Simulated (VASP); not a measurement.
# How long does r²SCAN take for MgZn3?

The system is a crystal of composition MgZn3. A run at the r²SCAN level (4 atoms, 2×2×2 k mesh) needed 60 s in VASP, with 1 MPI rank on an AMD EPYC 7R13 (Zen 3).

Cell: 4 atoms, space group I4/mmm, edges of 4.856 Å, angles of 129.8°, 129.8° and 73.7°, 16.48 Å³ per atom. Single points with forces and stress, run with VASP 6.6.1. Settings: no spin polarisation. Each run used 1 MPI rank on an AMD EPYC 7R13 (Zen 3).
- PBE (plane waves to 600 eV with PAW (Mg, Zn); 4×4×4 mesh): 25 s; no gap, pressure 0.3 GPa
- r²SCAN (plane waves to 660 eV with PAW (Mg, Zn); 2×2×2 mesh; also fields on a grid): 60 s; no gap, pressure −2.5 GPa

No ratio is drawn from the two times, since the runs differ in settings. The time of r²SCAN includes a first step with PBE, which took 11 s.

Each step of the r²SCAN run was launched with `mpirun -np 1 vasp_std > vasp.out`.

Each time is the wall time of a single run on a shared host, where other jobs can slow it. The 2×2×2 and 4×4×4 meshes are coarse, and a denser one would cost more. The results hold for the settings shown, and need not be converged.
